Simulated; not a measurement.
# B3As2P at 4 levels of theory: results, times and hardware

The system is a crystal of composition B3As2P. A run at the HSE06 level (6 atoms, 6×6×6 k mesh) needed 3.8 min, on 4 threads of an Arm Neoverse V1.

Cell: 6 atoms, space group Imm2, edges of 5.755 Å, angles of 146.4°, 60° and 131.8°, 12.98 Å³ per atom. Single points with forces, stress and bands on a path, computed with an electronic-structure code. Settings: no spin polarisation. Hardware for each run: 4 threads of an Arm Neoverse V1.

| Method | Basis | k mesh | Gap (eV) | Pressure (GPa) | Largest force (eV/Å) | Wall time | Notes |
| --- | --- | --- | --- | --- | --- | --- | --- |
| PBE | PAW, 420 eV | 10×10×10 | 1.13 | 1.9 | 0.075 | 13 s |  |
| r²SCAN | PAW, 500 eV | 10×10×10 | 1.31 | 0.0 | 0.001 | 22 s |  |
| HSE06 | PAW, 420 eV | 6×6×6 | 1.88 | −1.2 | 0.013 | 3.8 min | also fields on a grid |
| PBE0 | PAW, 420 eV | 6×6×6 | 2.55 | −1.3 | 0.017 | 3.7 min |  |

No ratio to PBE is drawn for r²SCAN, HSE06 or PBE0, since the runs differ in settings.

Starting cell: 6 atoms, space group Imm2, edges of 5.781 Å, angles of 146.4°, 60° and 131.8°, 13.15 Å³ per atom. Relaxation of cell and atoms, run with an electronic-structure code. Settings: plane waves to 500 eV with PAW; an 8×8×8 k mesh; no spin polarisation. r²SCAN took 49 s on 4 threads of an Arm Neoverse V1. Result: relaxed volume 12.98 Å³/atom, gap 1.32 eV.

The HSE06 run was launched with `dft run input.yaml --threads 4 --pin off --max-ram 6451MiB --backend cpu --events-out ev --progress --plain --runs-dir out`.

Times are wall-clock times, each measured once on a host shared with other jobs, which makes it rough. The program was a development build of December 2026, and later builds may differ in speed. Gaps are read on the k mesh, which can miss the band edges. Results belong to these settings; their convergence is not shown here.
